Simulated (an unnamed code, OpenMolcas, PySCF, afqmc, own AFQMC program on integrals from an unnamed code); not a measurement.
# CH3 at 20 levels of theory: results, times and hardware

CH3 has 4 atoms, and is taken here with a charge of +1 and with spin multiplicity 3, which need not be its ground state. A run at the CCSDT(Q)/cc-pVTZ level (72 basis functions) needed 40 s in the unnamed code, on 1 thread of an Intel Xeon at 2.6 GHz.

Neighbour distances: C–H 1.08 to 1.17 Å. The geometry need not be a minimum. Single points, run with the unnamed code.

| Method | Basis | Energy (hartree) | Correlation energy (hartree) | Wall time | Hardware | Notes |
| --- | --- | --- | --- | --- | --- | --- |
| BLYP | cc-pVTZ (72 functions) | −39.33491 | – | 0.78 s | 1 thread, Intel Xeon at 2.6 GHz | unrestricted |
| PBE | cc-pVTZ (72 functions) | −39.29601 | – | 0.69 s | 1 thread, Intel Xeon at 2.6 GHz | unrestricted |
| r²SCAN | cc-pVTZ (72 functions) | −39.33405 | – | 1.1 s | 1 thread, Intel Xeon at 2.6 GHz | unrestricted |
| HF | cc-pVTZ (72 functions) | −39.11629 | – | 1.4 s | 1 thread, Intel Xeon at 2.6 GHz | unrestricted |
| B3LYP | cc-pVTZ (72 functions) | −39.35854 | – | 0.69 s | 1 thread, Intel Xeon at 2.6 GHz | unrestricted |
| PBE0 | cc-pVTZ (72 functions) | −39.30494 | – | 0.66 s | 1 thread, Intel Xeon at 2.6 GHz | unrestricted |
| ωB97M-V | cc-pVTZ (72 functions) | −39.32379 | – | 2.0 s | 1 thread, Intel Xeon at 2.6 GHz | unrestricted |
| B2PLYP | cc-pVTZ (72 functions) | −39.31279 | – | 0.81 s | 1 thread, Intel Xeon at 2.6 GHz | 1 frozen orbital; unrestricted |
| MP2 | def2-TZVP (49 functions) | −39.23189 | −0.12350 | 0.78 s | 1 thread, Intel Xeon at 2.6 GHz | 1 frozen orbital; restricted open-shell; also forces |
| RPA@PBE | cc-pVTZ (72 functions) | −39.36391 | −0.25463 | 0.81 s | 1 thread, Intel Xeon at 2.6 GHz | 1 frozen orbital; unrestricted |
| SC-NEVPT2(4,5) | cc-pVDZ (29 functions) | −39.20746 | – | 0.51 s | 1 thread, Intel Xeon at 2.6 GHz | restricted open-shell |
| CCSD(T) | cc-pVTZ (72 functions) | −39.26213 | −0.14584 | 1.3 s | 1 thread, Intel Xeon at 2.6 GHz | 1 frozen orbital; unrestricted |
| CCSD(T) | def2-QZVPP (147 functions) | −39.27151 | −0.15218 | 13 s | 1 thread, Arm Neoverse V2 | 1 frozen orbital; unrestricted |
| CCSDT | 6-31++G** (37 functions) | −39.22950 | −0.12740 | 3.1 s | 1 thread, Intel Xeon at 2.6 GHz | no frozen orbitals; unrestricted |
| CCSDT(Q) | cc-pVTZ (72 functions) | −39.26277 | −0.14648 | 40 s | 1 thread, Intel Xeon at 2.6 GHz | 1 frozen orbital; unrestricted |
| CCSDTQ | STO-3G (8 functions) | −38.67528 | −0.05459 | 4.1 s | 1 thread, Arm Neoverse V1 | 1 frozen orbital; restricted open-shell; density fitting |
| full CI | cc-pVDZ (29 functions) | −39.22685 | – | 12 s | 1 thread, Arm Neoverse V2 | 1 frozen orbital; restricted open-shell |

No ratio to PBE/cc-pVTZ is drawn for the higher levels, because of different hardware or settings or searches for a lower state. CCSDT(Q)/cc-pVTZ lies 0.64 millihartree below CCSD(T)/cc-pVTZ.

The geometry is the same as above. Single point, computed with afqmc (an in-house AFQMC program). Settings: cc-pVDZ (29 functions); unrestricted; 6 correlated electrons; integrals made beforehand. AFQMC/HF (phaseless, with the HF trial state; statistical error 0.82 millihartree) result: energy −39.22527 hartree.

Another geometry was used too. Neighbour distances: C–H 1.09 Å. Single points, run with PySCF 2.14.0 (with in-house routines). Settings: unrestricted.

| Method | Basis | Energy (hartree) | Correlation energy (hartree) | Notes |
| --- | --- | --- | --- | --- |
| PBE-D3(BJ) | ma-def2-TZVP (53 functions) | −39.25071 | – | density fitting |
| r²SCAN-D3(BJ) | ma-def2-TZVP (53 functions) | −39.28738 | – | density fitting |
| HF | aug-cc-pVTZ (115 functions) | −39.06718 | – | density fitting |
| PBE0-D3(BJ) | ma-def2-TZVP (53 functions) | −39.25742 | – | density fitting |
| MP2 | aug-cc-pVTZ (115 functions) | −39.19183 | −0.12466 | 1 frozen orbital |
| CCSD(T) | aug-cc-pVTZ (115 functions) | −39.21669 | −0.14952 | 1 frozen orbital |

MP2/aug-cc-pVTZ gives 83 % of the correlation energy of CCSD(T)/aug-cc-pVTZ.

Another geometry was used too. Neighbour distances: C–H 1.10 Å. Single points, run with OpenMolcas 26.06. Settings: 3-21G (15 functions). Each run used 1 thread of an Arm Neoverse V2.

| Method | Energy (hartree) | Notes |
| --- | --- | --- |
| PBE | −39.01476 | unrestricted |
| r²SCAN | −39.04951 | unrestricted |
| HF | −38.82798 | unrestricted |
| PBE0 | −39.02167 | unrestricted |
| CCSD(T) | −38.90515 | 1 frozen orbital; restricted open-shell |

The CCSDT(Q)/cc-pVTZ run was launched with `dft run in.yaml --threads 1 --pin off --events-out ev --progress --plain --max-ram 2393MiB`.

Each time is the wall time of a single run on a shared host, where other jobs can slow it. The unnamed code was a development build of December 2026, and later builds may differ in speed. Unless noted, its times include a search for a lower state from other starts. Results belong to these settings; their convergence is not shown here.
